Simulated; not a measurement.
# BSiH5SO at 11 levels of theory: results, times and hardware

BSiH5SO (SMILES OBS[SiH3]) has 9 atoms, and is taken here as neutral and with spin multiplicity 1. A run at the CCSD(T)/def2-TZVPP level (216 basis functions) needed 72 s, on 2 threads of an Arm Neoverse V2.

Neighbour distances include: Si–S 2.14 Å, B–S 1.83 Å, B–O 1.35 Å, Si–H 1.48 to 1.49 Å. Single points, computed with an electronic-structure code. Each one ran with 2 threads of an Arm Neoverse V2.

| Method | Basis | Energy (hartree) | Correlation energy (hartree) | HOMO–LUMO gap (eV) | Dipole (D) | Wall time | Notes |
| --- | --- | --- | --- | --- | --- | --- | --- |
| BLYP-D4 | def2-TZVPP (216 functions) | −790.89928 | – | 5.41 | – | 2.3 s |  |
| revPBE-D4 | def2-TZVPP (216 functions) | −790.77464 | – | 5.47 | – | 2.4 s |  |
| B97M-V | def2-TZVPP (216 functions) | −790.73573 | – | 6.12 | – | 12 s |  |
| r²SCAN-D4 | def2-TZVPP (216 functions) | −790.81502 | – | 6.03 | 1.98 | 6.0 s | also forces |
| HSE06-D4 | def2-TZVPP (216 functions) | −790.52769 | – | 6.79 | – | 3.5 s |  |
| PBE0-D4 | def2-TZVPP (216 functions) | −790.54755 | – | 7.57 | – | 3.3 s |  |
| ωB97X-V | def2-TZVPP (216 functions) | −790.78409 | – | 12.05 | – | 9.0 s |  |
| PBE-QIDH | def2-TZVPP (216 functions) | −790.35835 | – | – | – | 6.0 s | 12 frozen orbitals |
| MP2 | aug-pcseg-2 (307 functions) | −789.71965 | −0.63952 | – | – | 26 s | 12 frozen orbitals; also forces |
| RPA@PBE | def2-TZVPP (216 functions) | −790.13491 | −1.10465 | – | – | 5.5 s | 12 frozen orbitals |
| CCSD(T) | def2-TZVPP (216 functions) | −789.80340 | −0.71813 | – | – | 72 s | 12 frozen orbitals |

On like hardware and at like settings, PBE-QIDH/def2-TZVPP took about 2.6 times as long as BLYP-D4/def2-TZVPP, RPA@PBE/def2-TZVPP about 2.4 times and CCSD(T)/def2-TZVPP about 31 times. No ratio to BLYP-D4/def2-TZVPP is drawn for r²SCAN-D4/def2-TZVPP or MP2/aug-pcseg-2, since the runs differ in settings.

The CCSD(T)/def2-TZVPP run was launched with `dft run in.yaml --threads 2 --pin off --events-out ev --progress --plain --max-ram 4352MiB`.

Times are wall-clock times, each measured once on a host shared with other jobs, which makes it rough. The program was a development build of December 2026, and later builds may differ in speed. Unless noted, its times include a search for a lower state from other starts. Results belong to these settings; their convergence is not shown here.
